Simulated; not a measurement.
# How long does CCSD(T) take for C2H3B?

C2H3B (SMILES B1=CC1) has 6 atoms, and is taken here as neutral and with spin multiplicity 1. A run at the CCSD(T)/def2-TZVPP level (135 basis functions) finished in 1.8 min, on 2 threads of an Intel Xeon at 2.5 GHz. Every run below took under five minutes.

Neighbour distances: C–C 1.69 Å, B–C 1.34 to 1.44 Å, C–H 1.06 to 1.08 Å. The geometry need not be a minimum. Single points with forces, computed with an electronic-structure code. Settings: def2-TZVPP (135 functions). Each run used 2 threads of an Intel Xeon at 2.5 GHz.

| Method | Energy (hartree) | Correlation energy (hartree) | HOMO–LUMO gap (eV) | Dipole (D) | Wall time | Notes |
| --- | --- | --- | --- | --- | --- | --- |
| PBE-D4 | −102.57336 | – | – | 0.91 | 4.8 s |  |
| r²SCAN-D4 | −102.64839 | – | – | 0.96 | 6.5 s |  |
| PBE0-D4 | −102.58243 | – | 3.46 | 0.93 | 4.8 s |  |
| ωB97M-V | −102.66696 | – | – | 0.95 | 13 s |  |
| CCSD(T) | −102.47347 | −0.46917 | – | – | 1.8 min | 3 frozen orbitals |

On like hardware and at like settings, r²SCAN-D4 took about 1.4 times as long as PBE-D4, ωB97M-V about 2.6 times and CCSD(T) about 22 times.

The CCSD(T) run was launched with `dft run in.yaml --threads 2 --pin off --events-out ev --progress --plain --max-ram 3481MiB`.

Times are wall-clock times, each measured once on a shared host, where other jobs can slow it. The times of the program are those of a development build of December 2026. Unless noted, its times include a search for a lower state from other starts. The results hold for the settings shown, and need not be converged.
